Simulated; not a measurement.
# C3H8S2: results and run times by method

C3H8S2 (SMILES CCSCS) has 13 atoms, and is taken here as neutral and with spin multiplicity 1. A run at the CCSD(T)/def2-TZVPP level (289 basis functions) needed 5.4 min, on 4 threads of an Arm Neoverse V1. Every run below took under ten minutes.

Neighbour distances: C–S 1.80 to 1.81 Å, C–C 1.52 Å, S–H 1.34 Å, C–H 1.09 Å. Single points, computed with an electronic-structure code. Each one ran with 4 threads of an Arm Neoverse V1.

| Method | Basis | Energy (hartree) | Correlation energy (hartree) | HOMO–LUMO gap (eV) | Dipole (D) | Wall time | Notes |
| --- | --- | --- | --- | --- | --- | --- | --- |
| PBE-D4 | def2-TZVPP (289 functions) | −915.08205 | – | 4.58 | 2.34 | 3.6 s | also forces |
| r²SCAN-D4 | def2-TZVPP (289 functions) | −915.45505 | – | 5.14 | 2.48 | 7.0 s | also forces |
| B3LYP-D4 | def2-TZVPP (289 functions) | −915.64229 | – | 6.27 | 2.36 | 9.0 s | also forces |
| PBE0-D4 | def2-TZVPP (289 functions) | −915.16811 | – | 6.77 | – | 5.5 s |  |
| ωB97X-V | def2-TZVPP (289 functions) | −915.43110 | – | 11.26 | – | 12 s |  |
| B2PLYP | def2-TZVPP (289 functions) | −915.21131 | – | – | – | 9.0 s | 13 frozen orbitals |
| MP2 | def2-QZVPP (551 functions) | −914.36178 | −0.94940 | – | – | 52 s | 13 frozen orbitals |
| CCSD(T) | def2-TZVPP (289 functions) | −914.37363 | −0.98968 | – | – | 5.4 min | 13 frozen orbitals |

At the same numerical settings on the same kind of machine, r²SCAN-D4/def2-TZVPP took about 1.9 times as long as PBE-D4/def2-TZVPP, and B3LYP-D4/def2-TZVPP about 2.5 times. No ratio to PBE-D4/def2-TZVPP is drawn for the other higher levels, since the runs differ in settings.

The CCSD(T)/def2-TZVPP run was launched with `dft run in.yaml --threads 4 --pin off --events-out ev --progress --plain --max-ram 10444MiB`.

Times are wall-clock times, each measured once on a shared host, where other jobs can slow it. The times of the program are those of a development build of December 2026. Unless noted, its times include a search for a lower state from other starts. The results hold for the settings shown, and need not be converged.
